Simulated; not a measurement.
The cost of calculations on C4H13BFN

C4H13BFN (SMILES CC(C)[NH+](C)[BH2-]F) has 20 atoms, and is taken here as neutral and with spin multiplicity 1. A run at the CCSD(T)/def2-SVP level (163 basis functions) took 68 s, on 4 threads of an Arm Neoverse V1. Every run below took under five minutes.

Neighbour distances include: B–F 1.40 Å, C–N 1.48 to 1.51 Å, C–C 1.52 to 1.53 Å, B–N 1.67 Å. Single points, run with an electronic-structure code. Each run used 4 threads of an Arm Neoverse V1.

Method   Basis                       Energy (hartree)  Correlation energy (hartree)  Wall time  Notes
MP2      def2-TZVPP (399 functions)  −339.10649        −1.30549                      14 s       7 frozen orbitals
CCSD(T)  def2-SVP (163 functions)    −338.57882        −1.16177                      68 s       7 frozen orbitals

No ratio is drawn from the two times, since the runs differ in settings.

Another geometry was used too. Neighbour distances include: B–F 1.39 Å, C–N 1.46 to 1.48 Å, C–C 1.52 to 1.53 Å, B–N 1.67 Å. Single point, run with an electronic-structure code. Settings: def2-SVP (163 functions); no search from other starts. r²SCAN-D4 took 2.5 s on 4 threads of an Arm Neoverse V1. Result: energy −339.30786 hartree.

The CCSD(T)/def2-SVP run was launched with:
    dft run input.yaml --threads 4 --pin off --max-ram 7830MiB --events-out events.jsonl --progress --plain --runs-dir runs

Each time is the wall time of a single run on a shared host, where other jobs can slow it. The program was a development build of December 2026, and later builds may differ in speed. Unless noted, its times include a search for a lower state from other starts. Results belong to these settings; their convergence is not shown here.
